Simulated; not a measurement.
C12H10S2: results and run times by method

C12H10S2 (SMILES [H]C=Cc1ccc(C=Cc2cccs2)s1) has 24 atoms, and is taken here as neutral and with spin multiplicity 3, which need not be its ground state. A run at the PBE0-D4/def2-SVP level (254 basis functions) needed 10 s, on 4 threads of an Intel Xeon 6975P-C (Granite Rapids). Every run below took under a minute.

Neighbour distances: C–S 1.72 to 1.75 Å, C–C 1.35 to 1.45 Å, C–H 1.09 to 1.10 Å. Single points, computed with an electronic-structure code. Settings: unrestricted. Each one ran with 4 threads of an Intel Xeon 6975P-C (Granite Rapids).

Method          Basis                     Energy (hartree)  Dipole (D)  Wall time  Notes
PBE-D3(BJ)-ATM  6-31G (154 functions)     −1258.45883       1.76        3.7 s      no search from other starts; also forces
revPBE          6-31G* (224 functions)    −1259.26846       1.52        7.0 s      also forces
PBE0-D4         def2-SVP (254 functions)  −1258.18631       –           10 s       no search from other starts

No ratio to PBE-D3(BJ)-ATM/6-31G is drawn for PBE0-D4/def2-SVP, since the runs differ in settings.

The PBE0-D4/def2-SVP run was launched with:
    dft run in.yaml --threads 4 --pin off --events-out ev --progress --plain --max-ram 6963MiB

Each time is the wall time of a single run on a shared host, where other jobs can slow it. The times of the program are those of a development build of December 2026. Unless noted, its times include a search for a lower state from other starts. Results belong to these settings; their convergence is not shown here.
